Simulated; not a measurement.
# The cost of calculations on C4H9NOSi

C4H9NOSi (SMILES COC(C#N)[SiH2]C) has 16 atoms, and is taken here as neutral and with spin multiplicity 1. A run at the CCSD(T)/def2-SVP level (147 basis functions) took 2.3 min, on 2 threads of an AMD EPYC (Zen 3). Every run below took under five minutes.

Neighbour distances include: Si–C 1.88 to 1.94 Å, C–O 1.41 Å, C–N 1.16 Å, C–C 1.47 Å. Single points, computed with an electronic-structure code. Each run used 2 threads of an AMD EPYC (Zen 3).

| Method | Basis | Energy (hartree) | Correlation energy (hartree) | Wall time | Notes |
| --- | --- | --- | --- | --- | --- |
| MP2 | def2-TZVPP (354 functions) | −576.27517 | −1.21758 | 52 s | 11 frozen orbitals |
| CCSD(T) | def2-SVP (147 functions) | −575.71150 | −1.08671 | 2.3 min | 11 frozen orbitals |

No cost ratio is given, since the runs differ in settings.

Another geometry was used too. Neighbour distances include: Si–C 1.90 to 1.93 Å, C–O 1.41 to 1.42 Å, C–N 1.15 Å, C–C 1.44 Å. Single point, run with an electronic-structure code. Settings: def2-SVP (147 functions); no search from other starts. r²SCAN-D4 took 9.3 s on 2 threads of an AMD EPYC (Zen 3). Result: energy −576.77367 hartree, HOMO–LUMO gap 6.14 eV.

The CCSD(T)/def2-SVP run was launched with `dft run input.yaml --threads 2 --pin off --max-ram 5220MiB --events-out events.jsonl --progress --plain --runs-dir runs`.

Each time is the wall time of a single run on a shared host, where other jobs can slow it. The program was a development build of December 2026, and later builds may differ in speed. Unless noted, its times include a search for a lower state from other starts. The results hold for the settings shown, and need not be converged.
